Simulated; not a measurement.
What PBE and RPA@PBE cost for CH2Fe

CH2Fe has 4 atoms, and is taken here as neutral and with spin multiplicity 1. A run at the RPA@PBE/def2-TZVPP level (123 basis functions) took 34 s, on one NVIDIA H100 GPU and 2 threads of an AMD EPYC 7R13 (Zen 3).

Neighbour distances: Fe–C 1.70 Å, C–H 1.10 Å. Single points, run with an electronic-structure code. Settings: def2-TZVPP (123 functions); unrestricted.

Method   Energy (hartree)  Correlation energy (hartree)  Dipole (D)  Wall time  Hardware                                            Notes
PBE      −1302.62551       –                             –           39 s       1 × NVIDIA H100 + 2 threads, AMD EPYC 7R13 (Zen 3)
B97M-V   −1302.60975       –                             –           37 s       1 × NVIDIA H100 + 2 threads, AMD EPYC 7R13 (Zen 3)
r²SCAN   −1302.85843       –                             1.05        52 s       1 × NVIDIA H100 + 2 threads, AMD EPYC 7R13 (Zen 3)  also forces
HF       −1301.28946       –                             –           56 s       1 thread, AMD EPYC 7R13 (Zen 3)
B3LYP    −1302.93139       –                             –           23 s       1 × NVIDIA H100 + 2 threads, AMD EPYC 7R13 (Zen 3)
PBE0     −1302.60773       –                             1.57        24 s       1 × NVIDIA H100 + 2 threads, AMD EPYC 7R13 (Zen 3)  also forces
ωB97M-V  −1302.78024       –                             1.98        58 s       1 × NVIDIA H100 + 2 threads, AMD EPYC 7R13 (Zen 3)  also forces
B2PLYP   −1302.56166       –                             –           43 s       1 × NVIDIA H100 + 2 threads, AMD EPYC 7R13 (Zen 3)  10 frozen orbitals
RPA@PBE  −1301.94780       −0.84506                      –           34 s       1 × NVIDIA H100 + 2 threads, AMD EPYC 7R13 (Zen 3)  10 frozen orbitals

No ratio to PBE is drawn for the higher levels, because of different settings or searches for a lower state. ⟨S²⟩ of the unrestricted determinant reaches 2.77, against 0.00 for a pure spin state.

The RPA@PBE run was launched with:
    dft run in.yaml --threads 2 --pin off --events-out ev --progress --plain --max-ram 24576MiB --backend cuda --devices 0, --max-vram 18GiB

Each time is the wall time of a single run on a shared host, where other jobs can slow it. Other jobs may have used the GPU too. The times of the program are those of a development build of December 2026. Unless noted, its times include a search for a lower state from other starts. The results hold for the settings shown, and need not be converged.
